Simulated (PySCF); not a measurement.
# C3HCl2FS: results and run times by method

C3HCl2FS (SMILES FC(=C=S)C(Cl)Cl) has 8 atoms, and is taken here as neutral and with spin multiplicity 1. An NMR calculation at the PBE0/pcSseg-1 level (145 basis functions) finished in 25 s in PySCF, on 1 thread of an Arm Neoverse N1. Every run below took under a minute.

Neighbour distances include: C–Cl 1.71 to 1.94 Å, C–S 1.58 Å, C–F 1.49 Å, C–C 1.32 to 1.51 Å. TDDFT calculation with polarisability, run with PySCF 2.14.0 (with in-house routines). Settings: def2-SVPD (172 functions); density fitting. CAM-B3LYP (5 singlets and 2 triplets) took 38 s on 1 thread of an Arm Neoverse N1. Result: lowest singlet excitation 1.58 eV, HOMO–LUMO gap 5.72 eV.

The geometry is the same as above. NMR calculation with field gradients, run with PySCF 2.14.0 (with in-house routines). Settings: pcSseg-1 (145 functions); density fitting. PBE0 took 25 s on 1 thread of an Arm Neoverse N1. Result: mean C shielding −37.2 ppm, mean H shielding 24.74 ppm, HOMO–LUMO gap 3.32 eV.

Times are wall-clock times, each measured once on a shared host, where other jobs can slow it. Results belong to these settings; their convergence is not shown here.
